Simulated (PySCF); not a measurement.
# Timings for C7H6S2: CAM-B3LYP and PBE0

C7H6S2 (SMILES Cc1cc2sccc2s1) has 15 atoms, and is taken here as neutral and with spin multiplicity 1. A TDDFT calculation at the PBE0/def2-SVPD level (242 basis functions) needed 30 s in PySCF, on 1 thread of an AMD EPYC 7B13 (Zen 3).

Neighbour distances: C–S 1.73 to 1.75 Å, C–C 1.36 to 1.49 Å, C–H 1.07 to 1.09 Å. TDDFT calculation with polarisability, run with PySCF 2.14.0 (with in-house routines). Settings: def2-SVPD (242 functions); density fitting. PBE0 (3 singlets) took 30 s on 1 thread of an AMD EPYC 7B13 (Zen 3). Result: lowest singlet excitation 4.80 eV, HOMO–LUMO gap 5.38 eV.

Another geometry was used too. Neighbour distances: C–S 1.73 to 1.75 Å, C–C 1.37 to 1.49 Å, C–H 1.09 to 1.10 Å. TDDFT calculation with polarisability, computed with PySCF 2.14.0 (with in-house routines). Settings: def2-SVPD (242 functions); density fitting; continuum solvent, cyclohexane. CAM-B3LYP (6 singlets) took 51 s on 1 thread of an Intel Xeon Platinum 8488C (Sapphire Rapids). Result: lowest singlet excitation 4.80 eV, HOMO–LUMO gap 7.54 eV.

Each time is the wall time of a single run on a shared host, where other jobs can slow it. The results hold for the settings shown, and need not be converged.
